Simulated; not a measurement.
What PBE and RPA@PBE cost for Cr5O15

Cr5O15 has 20 atoms, and is taken here as neutral and with spin multiplicity 1. A run at the RPA@PBE/def2-SVP level (365 basis functions) needed 24 s, on one NVIDIA H100 GPU and 2 threads of an AMD EPYC 7R13 (Zen 3), building on an earlier run. Every run below took under a minute.

Neighbour distances: Cr–Cr 2.41 to 3.11 Å, Cr–O 1.54 to 2.05 Å, O–O 1.33 to 1.43 Å. Single points, run with an electronic-structure code. Settings: no search from other starts. Each one ran with one NVIDIA H100 GPU and 2 threads of an AMD EPYC 7R13 (Zen 3).

Method     Basis                      Energy (hartree)  Correlation energy (hartree)  HOMO–LUMO gap (eV)  Wall time  Notes
PBE-D4     def2-SVP (365 functions)   −6347.24940       –                             0.45                4.5 s      started from an earlier run
r²SCAN-D4  def2-TZVP (690 functions)  −6350.81006       –                             0.52                9.5 s      density fitting; started from an earlier run
HF         STO-3G (165 functions)     −6269.59290       –                             6.79                4.1 s
PBE0-D4    def2-SVP (365 functions)   −6346.75586       –                             2.00                6.0 s      started from an earlier run
MP2        def2-SVP (365 functions)   −6341.96808       −5.56890                      –                   36 s       40 frozen orbitals; started from an earlier run
RPA@PBE    def2-SVP (365 functions)   −6343.61239       −8.02772                      –                   24 s       40 frozen orbitals; started from an earlier run

No ratio to PBE-D4/def2-SVP is drawn for the higher levels, because of different settings or a start from an earlier run.

The RPA@PBE/def2-SVP run was launched with:
    dft run in.yaml --threads 2 --pin off --events-out ev --progress --plain --max-ram 22528MiB --backend cuda --devices 0, --max-vram 18GiB

Each time is the wall time of a single run on a shared host, where other jobs can slow it. Other jobs may have used the GPU too. The program was a development build of December 2026, and later builds may differ in speed. The results hold for the settings shown, and need not be converged.
